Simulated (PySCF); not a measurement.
# C3H10AlNS: results and run times by method

C3H10AlNS (SMILES [H]N=[CH][AlH2-][S+](C)C) has 16 atoms, and is taken here as neutral and with spin multiplicity 1. An NMR calculation at the PBE0/pcSseg-1 level (166 basis functions) took 21 s in PySCF, on 1 thread of an Arm Neoverse V1. Every run below took under five minutes.

Neighbour distances include: Al–S 2.48 Å, C–S 1.80 to 1.81 Å, Al–C 2.00 Å, C–N 1.28 Å. NMR calculations, computed with PySCF 2.14.0 (with in-house routines). Settings: density fitting. Each one ran with 1 thread of an Arm Neoverse V1.

| Method | Basis | Mean C shielding (ppm) | Mean H shielding (ppm) | HOMO–LUMO gap (eV) | Wall time | Notes |
| --- | --- | --- | --- | --- | --- | --- |
| PBE0 | pcSseg-1 (166 functions) | 96.3 | 27.01 | 5.48 | 21 s | also field gradients |
| mPW1PW91 | pcSseg-2 (370 functions) | 93.0 | 27.05 | 5.46 | 71 s |  |

No cost ratio is given, since the runs differ in settings.

Each time is the wall time of a single run on a shared host, where other jobs can slow it. The results hold for the settings shown, and need not be converged.
